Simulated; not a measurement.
Timings for C2H7ClGe: HF and B3LYP

C2H7ClGe has 11 atoms, and is taken here as neutral and with spin multiplicity 1. A geometry optimisation at the B3LYP-D4/def2-SVP level (113 basis functions) finished in 15 s, on 4 threads of an Arm Neoverse V2. Every run below took under five minutes.

Neighbour distances at the start: Ge–Cl 2.24 Å, Ge–C 2.01 Å, C–H 1.10 to 1.11 Å. No bond of normal length joins CH3ClGe and CH4, which come within 2.58 Å. Geometry optimisation, run with an electronic-structure code. Settings: def2-SVP (113 functions). B3LYP-D4 took 15 s on 4 threads of an Arm Neoverse V2. Result: energy −2617.27059 hartree, dipole 2.14 D.

Neighbour distances at the start: Ge–Cl 2.23 Å, Ge–C 1.98 Å, C–H 1.09 to 1.10 Å. No bond of normal length joins CH3ClGe and CH4, which come within 2.75 Å. Geometry optimisation, computed with an electronic-structure code. Settings: def2-SVP (113 functions). HF took 61 s on 2 threads of an Arm Neoverse V1. Result: energy −2614.24257 hartree, dipole 2.53 D.

The B3LYP-D4 run was launched with:
    dft run input.yaml --threads 4 --pin off --max-ram 5120MiB --backend cpu --events-out ev --progress --plain --runs-dir out

Times are wall-clock times, each measured once on a shared host, where other jobs can slow it. The program was a development build of December 2026, and later builds may differ in speed. Unless noted, its times include a search for a lower state from other starts. Results belong to these settings; their convergence is not shown here.
